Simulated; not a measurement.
# What PBE and CCSD(T) cost for C4H7N

C4H7N (SMILES C#CCNC) has 12 atoms, and is taken here as neutral and with spin multiplicity 3, which need not be its ground state. A run at the CCSD(T)/cc-pVDZ level (105 basis functions) needed 5.8 min, on 1 thread of an Arm Neoverse V1. Every run below took under ten minutes.

Neighbour distances: C–N 1.45 Å, C–C 1.20 to 1.45 Å, N–H 1.01 Å, C–H 1.06 to 1.11 Å. Single points, computed with an electronic-structure code. Settings: unrestricted. Each one ran with 1 thread of an Arm Neoverse V1.

| Method | Basis | Energy (hartree) | Correlation energy (hartree) | Wall time | Notes |
| --- | --- | --- | --- | --- | --- |
| PBE | cc-pVDZ (105 functions) | −210.81889 | – | 39 s |  |
| SVWN5 | cc-pVDZ (105 functions) | −209.17478 | – | 19 s |  |
| HF | cc-pVDZ (105 functions) | −209.74286 | – | 31 s |  |
| B3LYP | 6-31G* (89 functions) | −211.08572 | – | 47 s |  |
| MP2 | cc-pVDZ (105 functions) | −210.39398 | −0.65112 | 33 s | 5 frozen orbitals |
| CCSD(T) | cc-pVDZ (105 functions) | −210.48447 | −0.74161 | 5.8 min | 5 frozen orbitals |

No ratio to PBE/cc-pVDZ is drawn for B3LYP/6-31G*, MP2/cc-pVDZ or CCSD(T)/cc-pVDZ, because of different settings or searches for a lower state. MP2/cc-pVDZ gives 88 % of the correlation energy of CCSD(T)/cc-pVDZ.

The CCSD(T)/cc-pVDZ run was launched with `dft run input.yaml --threads 1 --pin off --max-ram 2610MiB --events-out events.jsonl --progress --plain --runs-dir runs`.

Each time is the wall time of a single run on a host shared with other jobs, which makes it rough. The program was a development build of December 2026, and later builds may differ in speed. Unless noted, its times include a search for a lower state from other starts. Results belong to these settings; their convergence is not shown here.
